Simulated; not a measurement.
# Li2N: results and run times by method

Li2N has 3 atoms, and is taken here with a charge of −1 and with spin multiplicity 1. A run at the PBE0-D4/def2-TZVPD level (71 basis functions) needed 2.1 s, on 4 threads of an Arm Neoverse V2. Every run below took under ten seconds.

Neighbour distances: Li–N 1.75 Å. Single points, computed with an electronic-structure code. Settings: def2-TZVPD (71 functions). Each run used 4 threads of an Arm Neoverse V2.
- PBE-D4 (no search from other starts; started from an earlier run): 0.50 s; energy −69.61229 hartree, HOMO–LUMO gap 0.09 eV
- r²SCAN-D4 (no search from other starts; started from an earlier run): 0.80 s; energy −69.66589 hartree, HOMO–LUMO gap 0.29 eV
- PBE0-D4: 2.1 s; energy −69.59435 hartree, HOMO–LUMO gap 1.07 eV

No ratio to PBE-D4 is drawn for r²SCAN-D4 or PBE0-D4, because of different settings or a start from an earlier run. The highest filled level lies above zero in at least one run, where the extra charge is then held only by the finite basis.

The PBE0-D4 run was launched with `dft run in.yaml --threads 4 --pin off --events-out ev --progress --plain --max-ram 3916MiB`.

Times are wall-clock times, each measured once on a shared host, where other jobs can slow it. The times of the program are those of a development build of December 2026. Unless noted, its times include a search for a lower state from other starts. Results belong to these settings; their convergence is not shown here.
